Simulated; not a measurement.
# Si2H5S: results and run times by method

Si2H5S (SMILES [SiH3][SiH]S) has 8 atoms, and is taken here as neutral and with spin multiplicity 2. A run at the CCSD(T)/def2-SVP level (79 basis functions) finished in 4.8 s, on 1 thread of an Intel Xeon 6975P-C (Granite Rapids). Every run below took under ten seconds.

Neighbour distances: Si–S 2.16 Å, Si–Si 2.34 Å, S–H 1.35 Å, Si–H 1.49 to 1.50 Å. Single points, run with an electronic-structure code. Settings: unrestricted. Hardware for each run: 1 thread of an Intel Xeon 6975P-C (Granite Rapids).

| Method | Basis | Energy (hartree) | Correlation energy (hartree) | Dipole (D) | Wall time | Notes |
| --- | --- | --- | --- | --- | --- | --- |
| PBE0 | def2-TZVPD (177 functions) | −979.80567 | – | 0.83 | 7.2 s | also forces |
| MP2 | def2-TZVPP (196 functions) | −978.73788 | −0.40938 | – | 4.8 s | 15 frozen orbitals |
| CCSD(T) | def2-SVP (79 functions) | −978.36580 | −0.38311 | – | 4.8 s | 15 frozen orbitals |

No ratio to PBE0/def2-TZVPD is drawn for MP2/def2-TZVPP or CCSD(T)/def2-SVP, since the runs differ in settings.

Another geometry was used too. Neighbour distances: Si–S 2.18 Å, Si–Si 2.29 Å, S–H 1.32 Å, Si–H 1.46 to 1.47 Å. Single point, computed with an electronic-structure code. Settings: def2-SVP (79 functions); unrestricted; no search from other starts. r²SCAN-D4 took 2.2 s on 1 thread of an Intel Xeon 6975P-C (Granite Rapids). Result: energy −979.76619 hartree.

The CCSD(T)/def2-SVP run was launched with `dft run input.yaml --threads 1 --pin off --max-ram 2610MiB --events-out events.jsonl --progress --plain --runs-dir runs`.

Times are wall-clock times, each measured once on a host shared with other jobs, which makes it rough. The times of the program are those of a development build of December 2026. Unless noted, its times include a search for a lower state from other starts. The results hold for the settings shown, and need not be converged.
